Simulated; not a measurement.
# What PBEsol and HSE06 cost for Li2B30As32

The system is a supercell of composition Li2B30As32. A run at the HSE06 level (64 atoms, 1×1×1 shifted k mesh) took 38 s, on one NVIDIA H100 GPU and 4 threads of an AMD EPYC 7R13 (Zen 3). Every run below took under a minute.

Cell: 64 atoms, edges of 9.536 Å, angles of 90°, 13.55 Å³ per atom. Single point with forces, populations and analysis of states, run with an electronic-structure code. Settings: plane waves to 420 eV with PAW; a 1×1×1 shifted k mesh; no spin polarisation; symmetry off. HSE06 took 38 s on one NVIDIA H100 GPU and 4 threads of an AMD EPYC 7R13 (Zen 3). Result: largest force 0.090 eV/Å.

At one k point in this cell, the results of HSE06 may be off.

Starting cell: 64 atoms, edges of 9.536 Å, angles of 90°, 13.55 Å³ per atom. Its atoms' positions may differ from those above. Relaxation of the atoms, run with an electronic-structure code. Further output: populations and fields on a grid. Settings: plane waves to 420 eV with PAW; a 1×1×1 shifted k mesh; no spin polarisation; symmetry off. PBEsol took 11 s on one NVIDIA H100 GPU and 4 threads of an AMD EPYC 7R13 (Zen 3). Result: gap 0.24 eV.

The HSE06 run was launched with `dft run in.yaml --threads 4 --pin off --max-ram 61750MiB --runs-dir r --events-out ev --progress --plain --backend cuda --devices 0, --max-vram 37GiB`.

Each time is the wall time of a single run on a host shared with other jobs, which makes it rough. Other jobs may have used the GPU too. The times of the program are those of a development build of December 2026. Gaps lie between the cell's highest filled and lowest empty level on the k mesh. The results hold for the settings shown, and need not be converged.
